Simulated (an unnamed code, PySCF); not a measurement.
# What CCSD(T) cost for C4H6B

C4H6B (SMILES BC[c+]1cc1) has 11 atoms, and is taken here with a charge of +1 and with spin multiplicity 1. A run at the CCSD(T)/def2-SVP level (100 basis functions) took 8.1 s in the unnamed code, on 2 threads of an Intel Xeon at 2.7 GHz.

Neighbour distances: C–C 1.36 to 1.41 Å, B–C 1.61 Å, C–H 1.07 to 1.09 Å, B–H 1.16 Å. NMR calculations with field gradients, run with PySCF 2.14.0 (with in-house routines). Settings: density fitting. Hardware for each run: 1 thread of an Arm Neoverse N1.

| Method | Basis | Mean C shielding (ppm) | Mean H shielding (ppm) | HOMO–LUMO gap (eV) | Notes |
| --- | --- | --- | --- | --- | --- |
| B97-D | pcJ-1 (195 functions) | 39.8 | 24.51 | 5.76 | continuum solvent, methanol |
| LC-ωPBE | pcSseg-1 (115 functions) | 38.2 | 24.17 | 12.84 | also fields on a grid |
| PBE0 | pcSseg-1 (115 functions) | 40.0 | 24.13 | 7.50 |  |

No ratio to B97-D/pcJ-1 is drawn for LC-ωPBE/pcSseg-1 or PBE0/pcSseg-1, since the runs differ in settings.

Another geometry was used too. Neighbour distances: C–C 1.35 to 1.44 Å, B–C 1.60 Å, C–H 1.09 to 1.11 Å, B–H 1.20 Å. Single points, computed with the unnamed code. Hardware for each run: 2 threads of an Intel Xeon at 2.7 GHz.

| Method | Basis | Energy (hartree) | Correlation energy (hartree) | Wall time | Notes |
| --- | --- | --- | --- | --- | --- |
| MP2 | def2-TZVPP (239 functions) | −180.06943 | −0.68791 | 5.7 s | 5 frozen orbitals |
| CCSD(T) | def2-SVP (100 functions) | −179.82523 | −0.64253 | 8.1 s | 5 frozen orbitals |

No cost ratio is given, since the runs differ in settings.

Another geometry was used too. Neighbour distances: C–C 1.36 to 1.41 Å, B–C 1.61 Å, C–H 1.07 to 1.10 Å, B–H 1.16 Å. Single point, run with the unnamed code. Settings: def2-SVP (100 functions); no search from other starts. r²SCAN-D4 took 1.6 s on 2 threads of an Intel Xeon at 2.7 GHz. Result: energy −180.24832 hartree.

The CCSD(T)/def2-SVP run was launched with `dft run input.yaml --threads 2 --pin off --max-ram 4350MiB --events-out events.jsonl --progress --plain --runs-dir runs`.

Each time is the wall time of a single run on a shared host, where other jobs can slow it. The unnamed code was a development build of December 2026, and later builds may differ in speed. Unless noted, its times include a search for a lower state from other starts. The results hold for the settings shown, and need not be converged.
